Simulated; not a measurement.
# The cost of calculations on C2H4AlFS

C2H4AlFS has 9 atoms, and is taken here as neutral and with spin multiplicity 1. A run at the CCSD(T)/def2-TZVPP level (233 basis functions) needed 82 s, on 4 threads of an Arm Neoverse V1. Every run below took under five minutes.

Neighbour distances include: Al–S 2.22 Å, C–S 1.77 Å, Al–C 2.31 Å, C–F 1.33 Å. Single points, run with an electronic-structure code. Each run used 4 threads of an Arm Neoverse V1.

| Method | Basis | Energy (hartree) | Correlation energy (hartree) | HOMO–LUMO gap (eV) | Dipole (D) | Wall time | Notes |
| --- | --- | --- | --- | --- | --- | --- | --- |
| PBE-D4 | def2-TZVPP (233 functions) | −818.66776 | – | 3.78 | 0.80 | 2.3 s | also forces |
| r²SCAN-D4 | def2-TZVPP (233 functions) | −819.02640 | – | 4.21 | 0.81 | 4.8 s | also forces |
| PBE0-D4 | def2-TZVPP (233 functions) | −818.72810 | – | 5.90 | – | 2.8 s |  |
| ωB97M-V | def2-TZVPP (233 functions) | −819.06755 | – | 10.00 | 0.72 | 10 s | also forces |
| ωB97X-V | def2-TZVPP (233 functions) | −819.00795 | – | 10.35 | – | 7.0 s |  |
| B2PLYP | def2-TZVPP (233 functions) | −818.79589 | – | – | – | 4.8 s | 13 frozen orbitals |
| MP2 | def2-QZVPP (431 functions) | −817.94850 | −0.89105 | – | – | 17 s | 13 frozen orbitals |
| CCSD(T) | def2-TZVPP (233 functions) | −817.93191 | −0.90042 | – | – | 82 s | 13 frozen orbitals |

On like hardware and at like settings, r²SCAN-D4/def2-TZVPP took about 2.1 times as long as PBE-D4/def2-TZVPP, and ωB97M-V/def2-TZVPP about 4.3 times. No ratio to PBE-D4/def2-TZVPP is drawn for the other higher levels, since the runs differ in settings.

The CCSD(T)/def2-TZVPP run was launched with `dft run in.yaml --threads 4 --pin off --events-out ev --progress --plain --max-ram 10444MiB`.

Each time is the wall time of a single run on a host shared with other jobs, which makes it rough. The times of the program are those of a development build of December 2026. Unless noted, its times include a search for a lower state from other starts. The results hold for the settings shown, and need not be converged.
